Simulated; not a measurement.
C3H12OSiTi at 10 levels of theory: results, times and hardware

C3H12OSiTi has 18 atoms, and is taken here as neutral and with spin multiplicity 1. A run at the CCSD(T)/def2-SVP level (165 basis functions) needed 59 s, on 4 threads of an Arm Neoverse V2, building on an earlier run. Every run below took under five minutes.

Neighbour distances include: Ti–O 1.77 Å, Ti–C 2.06 Å, Si–O 1.66 Å, Si–H 1.49 Å. Single points, run with an electronic-structure code. Settings: no search from other starts. Hardware for each run: 4 threads of an Arm Neoverse V2.

Method     Basis                      Energy (hartree)  Correlation energy (hartree)  HOMO–LUMO gap (eV)  Dipole (D)  Wall time  Notes
BLYP-D4    def2-TZVP (278 functions)  −1335.86130       –                             3.58                –           3.9 s      started from an earlier run
PBE-D4     def2-TZVP (278 functions)  −1335.27345       –                             3.57                0.21        4.3 s      started from an earlier run; also forces
r²SCAN-D4  def2-TZVP (278 functions)  −1335.72870       –                             4.09                –           7.5 s      started from an earlier run
HF         6-31G (100 functions)      −1332.64685       –                             13.16               –           0.80 s
B3LYP-D4   def2-TZVP (278 functions)  −1335.96699       –                             5.67                –           6.0 s      started from an earlier run
HSE06-D4   def2-TZVP (278 functions)  −1335.30450       –                             5.42                –           6.5 s      started from an earlier run
PBE0-D4    def2-TZVP (278 functions)  −1335.33174       –                             6.21                –           6.0 s      started from an earlier run
MP2        def2-TZVP (278 functions)  −1334.21226       −1.26823                      –                   –           6.5 s      14 frozen orbitals; started from an earlier run
RPA@PBE    def2-TZVP (278 functions)  −1334.92776       −2.09975                      –                   –           11 s       14 frozen orbitals; started from an earlier run
CCSD(T)    def2-SVP (165 functions)   −1333.64782       −1.15352                      –                   –           59 s       14 frozen orbitals; started from an earlier run

No ratio to PBE-D4/def2-TZVP is drawn for the higher levels, since the runs differ in settings.

The CCSD(T)/def2-SVP run was launched with:
    dft run in.yaml --threads 4 --pin off --events-out ev --progress --plain --max-ram 4787MiB

Times are wall-clock times, each measured once on a shared host, where other jobs can slow it. The program was a development build of December 2026, and later builds may differ in speed. Results belong to these settings; their convergence is not shown here.
